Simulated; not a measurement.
How long does CCSD(T) take for CH7MoN3O?

CH7MoN3O (SMILES C[N]=[Mo]([NH2])([NH2])=[O]) has 13 atoms, and is taken here as neutral and with spin multiplicity 1. A run at the CCSD(T)/def2-TZVPP level (309 basis functions) finished in 6.9 min, on 8 threads of an AMD EPYC 7B13 (Zen 3).

Neighbour distances include: Mo–O 1.69 Å, Mo–N 1.73 to 1.94 Å, C–N 1.42 Å, N–H 1.01 Å. Single points, computed with an electronic-structure code. Settings: def2-TZVPP (309 functions); core potential.

Method        Energy (hartree)  Correlation energy (hartree)  HOMO–LUMO gap (eV)  Dipole (D)  Wall time  Hardware                          Notes
BLYP-D4       −350.20617        –                             3.83                –           1.7 s      8 threads, AMD EPYC 7B13 (Zen 3)
revPBE-D4     −350.28595        –                             3.85                –           1.7 s      8 threads, AMD EPYC 7B13 (Zen 3)
B97M-V        −350.21617        –                             4.32                –           6.0 s      8 threads, AMD EPYC 7B13 (Zen 3)
r²SCAN-D4     −350.16163        –                             4.22                2.38        3.1 s      8 threads, AMD EPYC 7B13 (Zen 3)  also forces
CAM-B3LYP-D4  −350.09003        –                             8.42                –           2.9 s      8 threads, AMD EPYC 7B13 (Zen 3)
HSE06-D4      −349.91318        –                             5.20                –           2.7 s      8 threads, AMD EPYC 7B13 (Zen 3)
PBE0-D4       −349.92801        –                             5.98                –           2.4 s      8 threads, AMD EPYC 7B13 (Zen 3)
PBE-QIDH      −349.82179        –                             –                   –           5.0 s      8 threads, AMD EPYC 7B13 (Zen 3)  5 frozen orbitals
MP2           −349.52222        −1.68392                      –                   –           7.5 s      4 threads, Arm Neoverse V1        5 frozen orbitals
RPA@PBE       −350.19688        −2.44903                      –                   –           5.5 s      8 threads, AMD EPYC 7B13 (Zen 3)  5 frozen orbitals
CCSD(T)       −349.55407        −1.71577                      –                   –           6.9 min    8 threads, AMD EPYC 7B13 (Zen 3)  5 frozen orbitals

At the same numerical settings on the same kind of machine, PBE-QIDH took about 2.9 times as long as BLYP-D4, RPA@PBE about 3.2 times and CCSD(T) about 240 times. No ratio to BLYP-D4 is drawn for r²SCAN-D4 or MP2, since the runs differ in hardware or settings. MP2 gives 98 % of the correlation energy of CCSD(T).

The CCSD(T) run was launched with:
    dft run in.yaml --threads 8 --pin off --events-out ev --progress --plain --max-ram 18278MiB

Times are wall-clock times, each measured once on a host shared with other jobs, which makes it rough. The program was a development build of December 2026, and later builds may differ in speed. Unless noted, its times include a search for a lower state from other starts. The results hold for the settings shown, and need not be converged.
